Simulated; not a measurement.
# Timings for CH8N2OSi: PBE, CCSD(T) and more

CH8N2OSi (SMILES N[SiH2]NCO) has 13 atoms, and is taken here as neutral and with spin multiplicity 1. A run at the CCSD(T)/def2-TZVPP level (278 basis functions) took 5.4 min, on 4 threads of an Arm Neoverse V1. Every run below took under ten minutes.

Neighbour distances include: Si–N 1.71 to 1.72 Å, C–O 1.41 Å, C–N 1.43 Å, Si–H 1.49 Å. Single points, run with an electronic-structure code. Each one ran with 4 threads of an Arm Neoverse V1.

| Method | Basis | Energy (hartree) | Correlation energy (hartree) | HOMO–LUMO gap (eV) | Dipole (D) | Wall time | Notes |
| --- | --- | --- | --- | --- | --- | --- | --- |
| PBE-D4 | def2-TZVPP (278 functions) | −516.88231 | – | 5.62 | 2.03 | 3.3 s | also forces |
| r²SCAN-D4 | def2-TZVPP (278 functions) | −517.14920 | – | 6.50 | 2.05 | 6.5 s | also forces |
| B3LYP-D4 | def2-TZVPP (278 functions) | −517.34095 | – | 7.29 | 2.05 | 6.5 s | also forces |
| PBE0-D4 | def2-TZVPP (278 functions) | −516.92546 | – | 7.81 | – | 3.9 s |  |
| ωB97X-V | def2-TZVPP (278 functions) | −517.18141 | – | 12.10 | – | 10 s |  |
| B2PLYP | def2-TZVPP (278 functions) | −517.00445 | – | – | – | 9.0 s | 9 frozen orbitals |
| MP2 | def2-QZVPP (538 functions) | −516.44021 | −1.03702 | – | – | 45 s | 9 frozen orbitals |
| CCSD(T) | def2-TZVPP (278 functions) | −516.42619 | −1.04374 | – | – | 5.4 min | 9 frozen orbitals |

At the same numerical settings on the same kind of machine, r²SCAN-D4/def2-TZVPP took about 2.0 times as long as PBE-D4/def2-TZVPP, and B3LYP-D4/def2-TZVPP about 2.0 times. No ratio to PBE-D4/def2-TZVPP is drawn for the other higher levels, since the runs differ in settings.

The CCSD(T)/def2-TZVPP run was launched with `dft run in.yaml --threads 4 --pin off --events-out ev --progress --plain --max-ram 10444MiB`.

Times are wall-clock times, each measured once on a shared host, where other jobs can slow it. The program was a development build of December 2026, and later builds may differ in speed. Unless noted, its times include a search for a lower state from other starts. Results belong to these settings; their convergence is not shown here.
